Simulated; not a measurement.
# Timings for Cu2Tl2SnS4: PBE and r²SCAN

The system is a crystal of composition Cu2Tl2SnS4. A run at the r²SCAN level (18 atoms, 6×6×6 k mesh) needed 2.3 min, on 1 thread of an AMD EPYC 9R45 (Zen 5). Every run below took under five minutes.

Starting cell: 18 atoms, space group Ibam, edges of 9.163 Å, angles of 145.9°, 104.1° and 85.9°, 22.58 Å³ per atom. Relaxation of the atoms, run with an electronic-structure code. Further output: populations, fields on a grid and field gradients. Settings: plane waves to 420 eV with PAW; a 6×6×6 k mesh; no spin polarisation. PBE took 3.9 min on 1 thread of an AMD EPYC 9R45 (Zen 5). Result: gap 0.29 eV.

Cell: 18 atoms, space group Ibam, edges of 9.163 Å, angles of 145.9°, 104.1° and 85.9°, 22.58 Å³ per atom. Single point with forces, stress, populations, fields on a grid and field gradients, computed with an electronic-structure code. Settings: plane waves to 500 eV with PAW; a 6×6×6 k mesh; no spin polarisation. r²SCAN took 2.3 min on 1 thread of an AMD EPYC 9R45 (Zen 5). Result: gap 0.49 eV, pressure 0.1 GPa, largest force 0.258 eV/Å.

The r²SCAN run was launched with `dft run input.yaml --threads 1 --pin off --max-ram 3072MiB --backend cpu --events-out ev --progress --plain --runs-dir out`.

Times are wall-clock times, each measured once on a host shared with other jobs, which makes it rough. The times of the program are those of a development build of December 2026. Gaps are read on the k mesh, which can miss the band edges. The results hold for the settings shown, and need not be converged.
